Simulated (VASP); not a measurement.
# Cs2HgTe at 2 levels of theory: results, times and hardware

The system is a crystal of composition Cs2HgTe. A run at the r²SCAN level (4 atoms, 6×6×6 k mesh) needed 8.9 min in VASP, with 1 MPI rank on an Intel Xeon Platinum 8375C (Ice Lake). Every run below took under ten minutes.

Cell: 4 atoms, space group Fm-3m, edges of 6.372 Å, angles of 60°, 45.74 Å³ per atom. Single points, computed with VASP 6.6.1. Settings: no spin polarisation.

| Method | Basis | k mesh | Gap (eV) | Pressure (GPa) | Wall time | Hardware |
| --- | --- | --- | --- | --- | --- | --- |
| PBE | PAW (Cs_sv, Hg, Te), 500 eV | 4×4×4 | 1.81 | 0.4 | 40 s | 1 MPI rank, Intel Xeon Platinum 8488C (Sapphire Rapids) |
| r²SCAN | PAW (Cs_sv, Hg, Te), 550 eV | 6×6×6 | 2.24 | 0.0 | 8.9 min | 1 MPI rank, Intel Xeon Platinum 8375C (Ice Lake) |

No cost ratio is given, since the runs differ in hardware and settings. The time of r²SCAN includes a first step with PBE, which took 1.8 min.

Each step of the r²SCAN run was launched with `mpirun -np 1 vasp_std > vasp.out`.

Times are wall-clock times, each measured once on a shared host, where other jobs can slow it. Gaps are read on the k mesh, which can miss the band edges. The results hold for the settings shown, and need not be converged.
